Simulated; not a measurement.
# Timings for Si7H12: PBE, PBE0 and more

Si7H12 has 19 atoms, and is taken here with a charge of +1 and with spin multiplicity 2. A run at the PBE0-D4/def2-TZVP level (331 basis functions) needed 43 s, on 4 threads of an Arm Neoverse V1, building on an earlier run.

Neighbour distances: Si–Si 2.35 to 2.44 Å, Si–H 1.50 to 1.51 Å. Single points, computed with an electronic-structure code. Settings: def2-TZVP (331 functions); unrestricted; no search from other starts; started from an earlier run. Hardware for each run: 4 threads of an Arm Neoverse V1.
- PBE-D4 (also forces): 13 s; energy −2032.41849 hartree
- r²SCAN-D4: 28 s; energy −2033.26657 hartree
- PBE0-D4: 43 s; energy −2032.61562 hartree

No ratio to PBE-D4 is drawn for r²SCAN-D4 or PBE0-D4, since the runs differ in settings.

The PBE0-D4 run was launched with `dft run in.yaml --threads 4 --pin off --events-out ev --progress --plain --max-ram 6963MiB`.

Each time is the wall time of a single run on a host shared with other jobs, which makes it rough. The times of the program are those of a development build of December 2026. Results belong to these settings; their convergence is not shown here.
